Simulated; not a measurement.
# Be2Te2: results and run times by method

Be2Te2 has 4 atoms, and is taken here with a charge of +1 and with spin multiplicity 2. A run at the CCSD(T)/def2-TZVPP level (138 basis functions) finished in 24 s, on 4 threads of an Arm Neoverse V1, building on an earlier run. Every run below took under a minute.

Neighbour distances: Be–Te 2.28 Å, Be–Be 2.16 Å. Single points, run with an electronic-structure code. Settings: unrestricted; no search from other starts; core potential; started from an earlier run. Each one ran with 4 threads of an Arm Neoverse V1.

| Method | Basis | Energy (hartree) | Correlation energy (hartree) | Wall time | Notes |
| --- | --- | --- | --- | --- | --- |
| PBE-D4 | def2-TZVP (138 functions) | −565.29507 | – | 2.2 s | also forces |
| B97M-V | def2-TZVP (138 functions) | −565.38715 | – | 8.0 s |  |
| r²SCAN-D4 | def2-TZVP (138 functions) | −565.55650 | – | 4.8 s |  |
| HSE06-D4 | def2-TZVP (138 functions) | −565.33258 | – | 2.9 s |  |
| PBE0-D4 | def2-TZVP (138 functions) | −565.33805 | – | 2.5 s |  |
| ωB97M-V | def2-TZVP (138 functions) | −565.28675 | – | 14 s |  |
| MP2 | def2-TZVP (138 functions) | −564.13498 | −1.00916 | 2.2 s | 8 frozen orbitals |
| RPA@PBE | def2-TZVP (138 functions) | −564.44673 | −1.36112 | 4.1 s | 8 frozen orbitals |
| CCSD(T) | def2-TZVPP (138 functions) | −564.12954 | −1.00372 | 24 s | 8 frozen orbitals |

No ratio to PBE-D4/def2-TZVP is drawn for the higher levels, since the runs differ in settings. ⟨S²⟩ of the unrestricted determinant reaches 0.92, against 0.75 for a pure spin state.

The CCSD(T)/def2-TZVPP run was launched with `dft run in.yaml --threads 4 --pin off --events-out ev --progress --plain --max-ram 3916MiB`.

Times are wall-clock times, each measured once on a host shared with other jobs, which makes it rough. The program was a development build of December 2026, and later builds may differ in speed. Results belong to these settings; their convergence is not shown here.
